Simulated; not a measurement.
# What HF and r²SCAN cost for C2H6BClMg

C2H6BClMg (SMILES C[B](C)[Mg][Cl]) has 11 atoms, and is taken here as neutral and with spin multiplicity 1. A run at the r²SCAN-D4/def2-SVP level (108 basis functions) finished in 2.3 s, on 2 threads of an Arm Neoverse V1. Every run below took under ten seconds.

Neighbour distances: Mg–Cl 2.15 Å, Mg–B 2.07 Å, B–C 1.57 Å, C–H 1.09 Å. Single points, run with an electronic-structure code. Hardware for each run: 2 threads of an Arm Neoverse V1.

| Method | Basis | Energy (hartree) | Wall time | Notes |
| --- | --- | --- | --- | --- |
| r²SCAN-D4 | def2-SVP (108 functions) | −764.58281 | 2.3 s | no search from other starts |
| HF | STO-3G (39 functions) | −754.48971 | 0.16 s |  |

No cost ratio is given, since the runs differ in settings.

The r²SCAN-D4/def2-SVP run was launched with `dft run input.yaml --threads 2 --pin off --max-ram 4350MiB --events-out events.jsonl --progress --plain --runs-dir runs`.

Each time is the wall time of a single run on a shared host, where other jobs can slow it. The times of the program are those of a development build of December 2026. Unless noted, its times include a search for a lower state from other starts. Results belong to these settings; their convergence is not shown here.
